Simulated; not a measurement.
BSiHOCl: results and run times by method

BSiHOCl (SMILES O=B[SiH+]Cl) has 5 atoms, and is taken here with a charge of +1 and with spin multiplicity 1. A run at the r²SCAN-D4/def2-SVP level (69 basis functions) took 0.82 s, on 1 thread of an Intel Xeon 6975P-C (Granite Rapids). Every run below took under ten seconds.

Neighbour distances: Si–Cl 1.94 Å, B–Si 1.95 Å, B–O 1.18 Å, Si–H 1.47 Å. Single points, computed with an electronic-structure code. Each run used 1 thread of an Intel Xeon 6975P-C (Granite Rapids).

Method     Basis                    Energy (hartree)  HOMO–LUMO gap (eV)  Wall time  Notes
r²SCAN-D4  def2-SVP (69 functions)  −849.67530        3.93                0.82 s     no search from other starts
HF         STO-3G (29 functions)    −838.81971        –                   0.10 s

No ratio is drawn from the two times, since the runs differ in settings.

The r²SCAN-D4/def2-SVP run was launched with:
    dft run input.yaml --threads 1 --pin off --max-ram 2610MiB --events-out events.jsonl --progress --plain --runs-dir runs

Times are wall-clock times, each measured once on a host shared with other jobs, which makes it rough. The times of the program are those of a development build of December 2026. Unless noted, its times include a search for a lower state from other starts. Results belong to these settings; their convergence is not shown here.
